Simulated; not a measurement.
# The cost of calculations on Be3

Be3 has 3 atoms, and is taken here with a charge of −1 and with spin multiplicity 4, which need not be its ground state. A run at the CCSD(T)/def2-TZVPPD level (66 basis functions) needed 1.1 s, on 4 threads of an Arm Neoverse V2, building on an earlier run. Every run below took under ten seconds.

Neighbour distances: Be–Be 2.00 to 2.21 Å. Single points, run with an electronic-structure code. Settings: unrestricted; no search from other starts; started from an earlier run. Each run used 4 threads of an Arm Neoverse V2.

| Method | Basis | Energy (hartree) | Correlation energy (hartree) | Wall time | Notes |
| --- | --- | --- | --- | --- | --- |
| PBE | def2-TZVPD (66 functions) | −43.99614 | – | 0.45 s |  |
| r²SCAN | def2-TZVPD (66 functions) | −44.06216 | – | 1.6 s |  |
| HF | def2-TZVPD (66 functions) | −43.76135 | – | 0.15 s |  |
| BHLYP | def2-TZVPD (66 functions) | −44.05170 | – | 0.85 s |  |
| CAM-B3LYP | def2-TZVPD (66 functions) | −44.01797 | – | 0.90 s |  |
| ωB97M-V | def2-TZVPD (66 functions) | −44.03920 | – | 3.0 s |  |
| MP2 | def2-TZVPD (66 functions) | −43.93109 | −0.16974 | 0.15 s | no frozen orbitals |
| RPA@PBE | def2-TZVPD (66 functions) | −44.16012 | −0.42551 | 0.55 s | no frozen orbitals |
| CCSD(T) | def2-TZVPPD (66 functions) | −43.99221 | −0.23086 | 1.1 s | no frozen orbitals |

No ratio to PBE/def2-TZVPD is drawn for the higher levels, because of different settings or a start from an earlier run. The highest filled level lies above zero in at least one run, where the extra charge is then held only by the finite basis. ⟨S²⟩ of the unrestricted determinant reaches 4.37, against 3.75 for a pure spin state. The T1 diagnostic reaches 0.078, so coupled cluster is less dependable here than usual.

The CCSD(T)/def2-TZVPPD run was launched with `dft run in.yaml --threads 4 --pin off --events-out ev --progress --plain --max-ram 3916MiB`.

Times are wall-clock times, each measured once on a host shared with other jobs, which makes it rough. The program was a development build of December 2026, and later builds may differ in speed. The results hold for the settings shown, and need not be converged.
